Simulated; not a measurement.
# AlSiNH3Br: results and run times by method

AlSiNH3Br (SMILES [AlH2][NH][Si]Br) has 7 atoms, and is taken here as neutral and with spin multiplicity 1. A run at the CCSD(T)/def2-SVP level (97 basis functions) needed 22 s, on 1 thread of an AMD EPYC (Zen 3). Every run below took under a minute.

Neighbour distances include: Si–Br 2.31 Å, Si–N 1.74 Å, Al–N 1.82 Å, Al–H 1.58 Å. Single points, run with an electronic-structure code. Hardware for each run: 1 thread of an AMD EPYC (Zen 3).

| Method | Basis | Energy (hartree) | Correlation energy (hartree) | Wall time | Notes |
| --- | --- | --- | --- | --- | --- |
| MP2 | def2-TZVPP (205 functions) | −3160.24812 | −0.66276 | 23 s | 20 frozen orbitals |
| CCSD(T) | def2-SVP (97 functions) | −3159.60406 | −0.59009 | 22 s | 20 frozen orbitals |

No ratio is drawn from the two times, since the runs differ in settings.

The CCSD(T)/def2-SVP run was launched with `dft run input.yaml --threads 1 --pin off --max-ram 2610MiB --events-out events.jsonl --progress --plain --runs-dir runs`.

Times are wall-clock times, each measured once on a host shared with other jobs, which makes it rough. The program was a development build of December 2026, and later builds may differ in speed. Unless noted, its times include a search for a lower state from other starts. Results belong to these settings; their convergence is not shown here.
